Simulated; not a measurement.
# C2HBeO at 3 levels of theory: results, times and hardware

C2HBeO (SMILES [Be][O]C#C) has 5 atoms, and is taken here as neutral and with spin multiplicity 2. A run at the CCSD(T)/def2-TZVP level (118 basis functions) needed 47 s, on 1 thread of an AMD EPYC (Zen 3).

Neighbour distances: C–O 1.29 Å, C–C 1.22 Å, Be–O 1.44 Å, C–H 1.08 Å. Single points, computed with an electronic-structure code. Settings: unrestricted. Hardware for each run: 1 thread of an AMD EPYC (Zen 3).
- PBE0 (def2-TZVPD, 145 functions; also forces): 16 s; energy −166.55148 hartree, dipole 1.19 D
- CCSD(T) (def2-TZVP, 118 functions; 3 frozen orbitals): 47 s; energy −166.42285 hartree, correlation energy −0.61257 hartree

No ratio is drawn from the two times, since the runs differ in settings.

Another geometry was used too. Neighbour distances: C–O 1.26 Å, C–C 1.20 Å, Be–O 1.41 Å, C–H 1.04 Å. Single point, run with an electronic-structure code. Settings: def2-SVP (56 functions); unrestricted; no search from other starts. r²SCAN-D4 took 5.1 s on 1 thread of an AMD EPYC (Zen 3). Result: energy −166.46282 hartree.

The CCSD(T)/def2-TZVP run was launched with `dft run input.yaml --threads 1 --pin off --max-ram 2610MiB --events-out events.jsonl --progress --plain --runs-dir runs`.

Each time is the wall time of a single run on a host shared with other jobs, which makes it rough. The times of the program are those of a development build of December 2026. Unless noted, its times include a search for a lower state from other starts. The results hold for the settings shown, and need not be converged.
